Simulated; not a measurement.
# The cost of calculations on Ge2NH4Cl

Ge2NH4Cl has 8 atoms, and is taken here as neutral and with spin multiplicity 1. A run at the r²SCAN-D4/def2-SVP level (116 basis functions) took 2.4 s, on 2 threads of an Arm Neoverse V2.

Neighbour distances: Ge–Cl 2.31 to 2.49 Å, Ge–N 1.76 to 1.97 Å, Ge–H 1.65 Å, N–H 1.01 Å. No bond of normal length joins Ge2NH2Cl, H and H, which come within 0.80 Å. Single points, run with an electronic-structure code. Hardware for each run: 2 threads of an Arm Neoverse V2.
- r²SCAN-D4 (def2-SVP, 116 functions; no search from other starts): 2.4 s; energy −4670.59339 hartree, HOMO–LUMO gap 2.87 eV
- HF (STO-3G, 54 functions): 0.34 s; energy −4614.13982 hartree

No ratio is drawn from the two times, since the runs differ in settings.

The r²SCAN-D4/def2-SVP run was launched with `dft run input.yaml --threads 2 --pin off --max-ram 4350MiB --events-out events.jsonl --progress --plain --runs-dir runs`.

Times are wall-clock times, each measured once on a shared host, where other jobs can slow it. The program was a development build of December 2026, and later builds may differ in speed. Unless noted, its times include a search for a lower state from other starts. The results hold for the settings shown, and need not be converged.
